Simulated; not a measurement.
# NHSO at 7 levels of theory: results, times and hardware

NHSO has 4 atoms, and is taken here with a charge of +1 and with spin multiplicity 2. A run at the CCSD(T)/def2-QZVPP level (214 basis functions) needed 9.0 s, on one NVIDIA H100 GPU and 2 threads of an AMD EPYC 7R13 (Zen 3). Every run below took under a minute.

Neighbour distances: S–O 1.45 Å, N–S 1.50 Å, N–H 1.02 Å. Single points, computed with an electronic-structure code. Settings: unrestricted.

| Method | Basis | Energy (hartree) | Correlation energy (hartree) | Wall time | Hardware | Notes |
| --- | --- | --- | --- | --- | --- | --- |
| PBE-D4 | def2-TZVPP (118 functions) | −528.09750 | – | 2.6 s | 2 threads, AMD EPYC 7R13 (Zen 3) |  |
| r²SCAN-D4 | def2-TZVPP (118 functions) | −528.30148 | – | 5.5 s | 2 threads, AMD EPYC 7R13 (Zen 3) |  |
| B3LYP-D4 | def2-TZVPP (118 functions) | −528.40191 | – | 4.3 s | 2 threads, AMD EPYC 7R13 (Zen 3) |  |
| PBE0-D4 | def2-TZVPP (118 functions) | −528.10473 | – | 4.1 s | 2 threads, AMD EPYC 7R13 (Zen 3) |  |
| ωB97M-V | def2-TZVPP (118 functions) | −528.32376 | – | 14 s | 2 threads, AMD EPYC 7R13 (Zen 3) |  |
| B2PLYP | def2-TZVPP (118 functions) | −528.15813 | – | 25 s | 2 threads, AMD EPYC 7R13 (Zen 3) | 7 frozen orbitals |
| CCSD(T) | def2-TZVPP (118 functions) | −527.66801 | −0.59232 | 23 s | 2 threads, AMD EPYC 7R13 (Zen 3) | 7 frozen orbitals |
| CCSD(T) | def2-QZVPP (214 functions) | −527.72915 | −0.63443 | 9.0 s | 1 × NVIDIA H100 + 2 threads, AMD EPYC 7R13 (Zen 3) | 7 frozen orbitals |

No ratio to PBE-D4/def2-TZVPP is drawn for the higher levels, because of different hardware or settings or searches for a lower state. ⟨S²⟩ of the unrestricted determinant reaches 1.08, against 0.75 for a pure spin state. The T1 diagnostic reaches 0.046, so coupled cluster is less dependable here than usual.

The CCSD(T)/def2-QZVPP run was launched with `dft run in.yaml --threads 2 --pin off --events-out ev --progress --plain --max-ram 32768MiB --backend cuda --devices 0, --max-vram 18GiB`.

Each time is the wall time of a single run on a shared host, where other jobs can slow it. Other jobs may have used the GPU too. The program was a development build of December 2026, and later builds may differ in speed. Unless noted, its times include a search for a lower state from other starts. The results hold for the settings shown, and need not be converged.
